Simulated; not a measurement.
# What HF and r²SCAN cost for GaSi2HF

GaSi2HF has 5 atoms, and is taken here with a charge of +1 and with spin multiplicity 1. A run at the r²SCAN-D4/def2-SVP level (87 basis functions) finished in 1.8 s, on 2 threads of an Arm Neoverse V2. Every run below took under ten seconds.

Neighbour distances: Ga–Si 2.55 to 2.58 Å, Ga–F 2.23 Å, Si–F 1.87 Å, Si–H 1.53 Å. Single points, computed with an electronic-structure code. Each one ran with 2 threads of an Arm Neoverse V2.
- r²SCAN-D4 (def2-SVP, 87 functions; no search from other starts): 1.8 s; energy −2603.33323 hartree, HOMO–LUMO gap 1.05 eV
- HF (STO-3G, 42 functions): 1.2 s; energy −2570.43134 hartree

No cost ratio is given, since the runs differ in settings.

The r²SCAN-D4/def2-SVP run was launched with `dft run input.yaml --threads 2 --pin off --max-ram 4350MiB --events-out events.jsonl --progress --plain --runs-dir runs`.

Each time is the wall time of a single run on a shared host, where other jobs can slow it. The program was a development build of December 2026, and later builds may differ in speed. Unless noted, its times include a search for a lower state from other starts. The results hold for the settings shown, and need not be converged.
